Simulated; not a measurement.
# Timings for Sn3Ge13C16: PBEsol and HSE06

The system is a periodic cell of composition Sn3Ge13C16. A run at the HSE06 level (64 atoms, 1×1×1 k mesh) needed 20 s, on one NVIDIA GB300 GPU and 8 threads of an Arm Neoverse V2.

Cell: 64 atoms, space group P1, edges of 9.306 Å, angles of 90°, 12.59 Å³ per atom. Single point with forces, populations and analysis of states, run with an electronic-structure code. Settings: plane waves to 420 eV with PAW; a 1×1×1 k mesh; no spin polarisation. HSE06 took 20 s on one NVIDIA GB300 GPU and 8 threads of an Arm Neoverse V2. Result: largest force 0.126 eV/Å.

At one k point in this cell, the results of HSE06 may be off.

Starting cell: 64 atoms, space group P1, edges of 9.308 Å, angles of 90°, 12.60 Å³ per atom. Relaxation of the atoms and part of the cell, run with an electronic-structure code. Further output: populations. Settings: plane waves to 420 eV with PAW; a 1×1×1 shifted k mesh; no spin polarisation; symmetry off. PBEsol took 6.3 s on one NVIDIA GB300 GPU and 8 threads of an Arm Neoverse V2. Result: relaxed volume 12.59 Å³/atom, gap 2.34 eV.

The HSE06 run was launched with `dft run in.yaml --threads 8 --pin off --max-ram 118750MiB --runs-dir r --events-out ev --progress --plain --backend cuda --devices 0,`.

Each time is the wall time of a single run on a host shared with other jobs, which makes it rough. Other jobs may have used the GPU too. The times of the program are those of a development build of December 2026. Gaps are read on the k mesh, which can miss the band edges. Results belong to these settings; their convergence is not shown here.
